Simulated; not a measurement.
# Timings for La2HfO5: PBE and r²SCAN

The system is a crystal of composition La2HfO5. A run at the r²SCAN level (8 atoms, 8×8×8 k mesh) took 1.8 min, on 1 thread of an Intel Xeon at 2.7 GHz. Every run below took under five minutes.

Cell: 8 atoms, space group Imm2, edges of 6.545 Å, angles of 144.8°, 63.9° and 128.5°, 15.63 Å³ per atom. Single points, run with an electronic-structure code. Settings: an 8×8×8 k mesh; no spin polarisation. Hardware for each run: 1 thread of an Intel Xeon at 2.7 GHz.
- PBE (plane waves to 420 eV with PAW; started from an earlier run; also bands on a path): 97 s; gap 3.54 eV
- r²SCAN (plane waves to 500 eV with PAW; also forces and stress): 1.8 min; gap 3.95 eV, pressure −2.3 GPa, largest force 0.195 eV/Å

No cost ratio is given, since the runs differ in settings.

The r²SCAN run was launched with `dft run input.yaml --threads 1 --pin off --max-ram 2560MiB --backend cpu --events-out ev --progress --plain --runs-dir out`.

Times are wall-clock times, each measured once on a shared host, where other jobs can slow it. The times of the program are those of a development build of December 2026. Gaps are read on the k mesh, which can miss the band edges. Results belong to these settings; their convergence is not shown here.
